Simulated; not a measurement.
# How long does MP2 take for BN2H3F2?

BN2H3F2 (SMILES F[B-]1(F)N[NH2+]1) has 8 atoms, and is taken here as neutral and with spin multiplicity 1. A run at the MP2/def2-TZVPP level (197 basis functions) took 3.3 s, on 1 thread of an AMD EPYC 9R45 (Zen 5). Every run below took under ten seconds.

Neighbour distances: B–F 1.34 to 1.36 Å, N–N 1.47 Å, B–N 1.48 to 1.64 Å, N–H 1.02 Å. Single points, computed with an electronic-structure code. Each run used 1 thread of an AMD EPYC 9R45 (Zen 5).

| Method | Basis | Energy (hartree) | Correlation energy (hartree) | HOMO–LUMO gap (eV) | Dipole (D) | Wall time | Notes |
| --- | --- | --- | --- | --- | --- | --- | --- |
| PBE0 | def2-TZVPD (218 functions) | −335.74734 | – | 7.54 | 4.43 | 4.8 s | also forces |
| MP2 | def2-TZVPP (197 functions) | −335.47441 | −1.01709 | – | – | 3.3 s | 5 frozen orbitals |
| CCSD(T) | def2-SVP (85 functions) | −334.87945 | −0.83241 | – | – | 5.1 s | 5 frozen orbitals |

No ratio to PBE0/def2-TZVPD is drawn for MP2/def2-TZVPP or CCSD(T)/def2-SVP, since the runs differ in settings.

Another geometry was used too. Neighbour distances: B–F 1.34 to 1.35 Å, N–N 1.46 Å, B–N 1.46 to 1.62 Å, N–H 1.01 to 1.02 Å. Single point, computed with an electronic-structure code. Settings: def2-SVP (85 functions); no search from other starts. r²SCAN-D4 took 0.96 s on 1 thread of an AMD EPYC 9R45 (Zen 5). Result: energy −335.52826 hartree, HOMO–LUMO gap 7.09 eV.

The MP2/def2-TZVPP run was launched with `dft run input.yaml --threads 1 --pin off --max-ram 2610MiB --events-out events.jsonl --progress --plain --runs-dir runs`.

Times are wall-clock times, each measured once on a shared host, where other jobs can slow it. The program was a development build of December 2026, and later builds may differ in speed. Unless noted, its times include a search for a lower state from other starts. Results belong to these settings; their convergence is not shown here.
